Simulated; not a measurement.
# GaSiH3 at 13 levels of theory: results, times and hardware

GaSiH3 has 5 atoms, and is taken here as neutral and with spin multiplicity 1. A run at the CCSDT(Q)/cc-pVDZ level (60 basis functions) needed 18 s, on 1 thread of an AMD EPYC. Every run below took under a minute.

Neighbour distances: Ga–Si 2.53 Å, Ga–H 1.58 Å, Si–H 1.53 Å. Single points, computed with an electronic-structure code. Hardware for each run: 1 thread of an AMD EPYC.

| Method | Basis | Energy (hartree) | Correlation energy (hartree) | Dipole (D) | Wall time | Notes |
| --- | --- | --- | --- | --- | --- | --- |
| PBE | cc-pVDZ (60 functions) | −2215.56468 | – | – | 7.0 s | unrestricted |
| r²SCAN | cc-pVDZ (60 functions) | −2215.97014 | – | 0.25 | 22 s | unrestricted; also forces |
| HF | cc-pVDZ (60 functions) | −2213.81251 | – | – | 7.0 s | unrestricted |
| B3LYP | cc-pVDZ (60 functions) | −2216.08988 | – | – | 8.5 s | unrestricted |
| BHLYP | cc-pVDZ (60 functions) | −2215.98998 | – | – | 9.0 s | unrestricted |
| ωB97M-V | cc-pVDZ (60 functions) | −2215.88071 | – | 0.40 | 19 s | unrestricted; also forces |
| PBE-QIDH | cc-pVDZ (60 functions) | −2215.13876 | – | – | 10 s | 19 frozen orbitals; unrestricted |
| RPA@PBE | cc-pVDZ (60 functions) | −2214.08927 | −0.31107 | – | 13 s | 19 frozen orbitals; unrestricted |
| SC-NEVPT2(4,3) | cc-pVDZ (60 functions) | −2213.94697 | – | – | 28 s | frozen core |
| CCSD(T) | cc-pVDZ (60 functions) | −2213.99374 | −0.18122 | – | 31 s | 19 frozen orbitals; unrestricted; also forces |
| CCSDT | def2-SVP (65 functions) | −2213.68411 | −0.19032 | – | 17 s | 19 frozen orbitals; no search from other starts |
| CCSDT(Q) | cc-pVDZ (60 functions) | −2213.99582 | −0.19260 | – | 18 s | 19 frozen orbitals |

No ratio to PBE/cc-pVDZ is drawn for the higher levels, because of different settings or searches for a lower state. ⟨S²⟩ of the unrestricted determinant reaches 0.68, against 0.00 for a pure spin state. The T1 diagnostic reaches 0.093, so coupled cluster is less dependable here than usual.

Another geometry was used too. Neighbour distances: Ga–Si 2.52 Å, Ga–H 1.51 to 1.72 Å, Si–H 1.51 Å. The geometry need not be a minimum. Single points, computed with an electronic-structure code. Settings: cc-pVDZ (60 functions); unrestricted. Hardware for each run: 1 thread of an AMD EPYC.

| Method | Energy (hartree) | Correlation energy (hartree) | Wall time | Notes |
| --- | --- | --- | --- | --- |
| PBE | −2215.55875 | – | 5.5 s |  |
| MP2 | −2213.95922 | −0.15345 | 8.5 s | 14 frozen orbitals; also forces |

No cost ratio is given, since the runs differ in settings. ⟨S²⟩ of the unrestricted determinant reaches 0.67, against 0.00 for a pure spin state.

The CCSDT(Q)/cc-pVDZ run was launched with `dft run in.yaml --threads 1 --pin off --events-out ev --progress --plain --max-ram 2393MiB`.

Each time is the wall time of a single run on a shared host, where other jobs can slow it. The program was a development build of December 2026, and later builds may differ in speed. Unless noted, its times include a search for a lower state from other starts. Results belong to these settings; their convergence is not shown here.
